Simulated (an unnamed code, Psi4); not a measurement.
# What PBE and CCSD(T) cost for C2H2ClSi

C2H2ClSi has 6 atoms, and is taken here as neutral and with spin multiplicity 2. A run at the CCSD(T)/def2-SVP level (74 basis functions) needed 12 s in the unnamed code, on 1 thread of an Arm Neoverse V1.

Neighbour distances include: Si–Cl 2.07 Å, Si–C 1.81 Å, C–C 1.22 Å, Si–H 1.49 Å. Single points, run with the unnamed code. Settings: def2-SVP (74 functions); unrestricted. Each one ran with 1 thread of an Arm Neoverse V1.

| Method | Energy (hartree) | Correlation energy (hartree) | Wall time | Notes |
| --- | --- | --- | --- | --- |
| PBE | −826.30794 | – | 3.3 s |  |
| r²SCAN | −826.64721 | – | 8.7 s |  |
| HF | −824.99266 | – | 2.4 s |  |
| B3LYP | −826.78149 | – | 4.2 s |  |
| ωB97M-V | −826.67330 | – | 19 s |  |
| MP2 | −825.43943 | −0.44677 | 2.3 s | 12 frozen orbitals |
| CCSD(T) | −825.49948 | −0.50682 | 12 s | 12 frozen orbitals |

No ratio to PBE is drawn for the higher levels, because of different settings or searches for a lower state. MP2 gives 88 % of the correlation energy of CCSD(T).

Another geometry was used too. Neighbour distances include: Si–Cl 2.05 Å, Si–C 1.80 Å, C–C 1.21 Å, Si–H 1.48 Å. Single points, run with Psi4 1.11. Settings: 6-311+G** (116 functions); unrestricted.

| Method | Energy (hartree) | Correlation energy (hartree) | Dipole (D) | Notes |
| --- | --- | --- | --- | --- |
| HSE06 | −826.74851 | – | 1.86 |  |
| DSD-PBEP86 | −826.28108 | – | – | 12 frozen orbitals; density fitting for correlation |
| MP3 | −825.81704 | −0.49576 | – | 12 frozen orbitals |

No ratio to HSE06 is drawn for DSD-PBEP86 or MP3, since the runs differ in hardware and settings.

The CCSD(T)/def2-SVP run was launched with `dft run in.yaml --threads 1 --pin off --max-ram 3480MiB --events-out events.jsonl --progress --plain --runs-dir runs`.

Each time is the wall time of a single run on a shared host, where other jobs can slow it. The times of the unnamed code are those of a development build of December 2026. Unless noted, its times include a search for a lower state from other starts. The results hold for the settings shown, and need not be converged.
